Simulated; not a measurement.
# C4H6Be: results and run times by method

C4H6Be (SMILES [BeH][C](=C)C=C) has 11 atoms, and is taken here as neutral and with spin multiplicity 1. A run at the CCSD(T)/def2-SVP level (95 basis functions) needed 3.6 s, on 2 threads of an Intel Xeon 6975P-C (Granite Rapids). Every run below took under ten seconds.

Neighbour distances: C–C 1.34 to 1.47 Å, Be–C 1.68 Å, C–H 1.08 to 1.09 Å, Be–H 1.33 Å. Single points, computed with an electronic-structure code. Each one ran with 2 threads of an Intel Xeon 6975P-C (Granite Rapids).

| Method | Basis | Energy (hartree) | Correlation energy (hartree) | Wall time | Notes |
| --- | --- | --- | --- | --- | --- |
| MP2 | def2-TZVPP (227 functions) | −170.31978 | −0.71377 | 2.4 s | 4 frozen orbitals |
| CCSD(T) | def2-SVP (95 functions) | −170.05064 | −0.63354 | 3.6 s | 4 frozen orbitals |

No cost ratio is given, since the runs differ in settings.

Another geometry was used too. Neighbour distances: C–C 1.33 to 1.46 Å, Be–C 1.71 Å, C–H 1.08 to 1.09 Å, Be–H 1.28 Å. Single point, run with an electronic-structure code. Settings: def2-SVP (95 functions); no search from other starts. r²SCAN-D4 took 0.76 s on 2 threads of an Intel Xeon 6975P-C (Granite Rapids). Result: energy −170.47021 hartree.

The CCSD(T)/def2-SVP run was launched with `dft run input.yaml --threads 2 --pin off --max-ram 4350MiB --events-out events.jsonl --progress --plain --runs-dir runs`.

Each time is the wall time of a single run on a shared host, where other jobs can slow it. The program was a development build of December 2026, and later builds may differ in speed. Unless noted, its times include a search for a lower state from other starts. The results hold for the settings shown, and need not be converged.
